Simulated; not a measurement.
# CH4Si2 at 6 levels of theory: results, times and hardware

CH4Si2 has 7 atoms, and is taken here as neutral and with spin multiplicity 1. A run at the CCSD(T)/def2-TZVPP level (171 basis functions) took 9.0 s, on 2 threads of an Intel Xeon 6975P-C (Granite Rapids). Every run below took under ten seconds.

Neighbour distances: Si–Si 2.22 Å, Si–C 1.84 to 2.00 Å, Si–H 1.49 to 1.69 Å, C–H 1.09 Å. Single points, computed with an electronic-structure code. Settings: def2-TZVPP (171 functions). Hardware for each run: 2 threads of an Intel Xeon 6975P-C (Granite Rapids).

| Method | Energy (hartree) | Correlation energy (hartree) | HOMO–LUMO gap (eV) | Wall time | Notes |
| --- | --- | --- | --- | --- | --- |
| PBE-D4 | −619.08589 | – | – | 1.0 s |  |
| r²SCAN-D4 | −619.35040 | – | – | 1.8 s |  |
| B3LYP-D4 | −619.47912 | – | – | 1.4 s |  |
| PBE0-D4 | −619.14037 | – | 3.99 | 1.4 s |  |
| ωB97M-V | −619.36169 | – | – | 3.5 s |  |
| CCSD(T) | −618.44133 | −0.46843 | – | 9.0 s | 11 frozen orbitals |

On like hardware and at like settings, r²SCAN-D4 took about 1.8 times as long as PBE-D4, ωB97M-V about 3.5 times and CCSD(T) about 9.0 times.

The CCSD(T) run was launched with `dft run in.yaml --threads 2 --pin off --events-out ev --progress --plain --max-ram 4352MiB`.

Times are wall-clock times, each measured once on a host shared with other jobs, which makes it rough. The program was a development build of December 2026, and later builds may differ in speed. Unless noted, its times include a search for a lower state from other starts. Results belong to these settings; their convergence is not shown here.
